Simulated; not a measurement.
# Timings for C2H6GeO2: PBE, CCSD(T) and more

C2H6GeO2 (SMILES O=C(O)[CH2][GeH3]) has 11 atoms, and is taken here as neutral and with spin multiplicity 1. A run at the CCSD(T)/def2-TZVPP level (256 basis functions) finished in 3.7 min, on 4 threads of an Arm Neoverse V2. Every run below took under five minutes.

Neighbour distances include: Ge–C 1.98 Å, C–O 1.20 to 1.35 Å, C–C 1.49 Å, Ge–H 1.53 to 1.54 Å. Single points, run with an electronic-structure code. Each one ran with 4 threads of an Arm Neoverse V2.

| Method | Basis | Energy (hartree) | Correlation energy (hartree) | HOMO–LUMO gap (eV) | Dipole (D) | Wall time | Notes |
| --- | --- | --- | --- | --- | --- | --- | --- |
| PBE-D4 | def2-TZVPP (256 functions) | −2306.81487 | – | 5.30 | 1.68 | 2.2 s | also forces |
| r²SCAN-D4 | def2-TZVPP (256 functions) | −2307.25999 | – | 5.89 | 1.75 | 4.3 s | also forces |
| PBE0-D4 | def2-TZVPP (256 functions) | −2306.87517 | – | 8.00 | – | 2.6 s |  |
| ωB97M-V | def2-TZVPP (256 functions) | −2307.18423 | – | 12.48 | 1.76 | 10 s | also forces |
| ωB97X-V | def2-TZVPP (256 functions) | −2307.12370 | – | 12.73 | – | 7.0 s |  |
| B2PLYP | def2-TZVPP (256 functions) | −2306.84825 | – | – | – | 5.0 s | 13 frozen orbitals |
| MP2 | def2-QZVPP (497 functions) | −2305.87012 | −1.38101 | – | – | 22 s | 13 frozen orbitals |
| CCSD(T) | def2-TZVPP (256 functions) | −2305.56183 | −1.12513 | – | – | 3.7 min | 13 frozen orbitals |

With matching settings and hardware, r²SCAN-D4/def2-TZVPP took about 1.9 times as long as PBE-D4/def2-TZVPP, and ωB97M-V/def2-TZVPP about 4.5 times. No ratio to PBE-D4/def2-TZVPP is drawn for the other higher levels, since the runs differ in settings.

The CCSD(T)/def2-TZVPP run was launched with `dft run in.yaml --threads 4 --pin off --events-out ev --progress --plain --max-ram 10444MiB`.

Times are wall-clock times, each measured once on a shared host, where other jobs can slow it. The times of the program are those of a development build of December 2026. Unless noted, its times include a search for a lower state from other starts. Results belong to these settings; their convergence is not shown here.
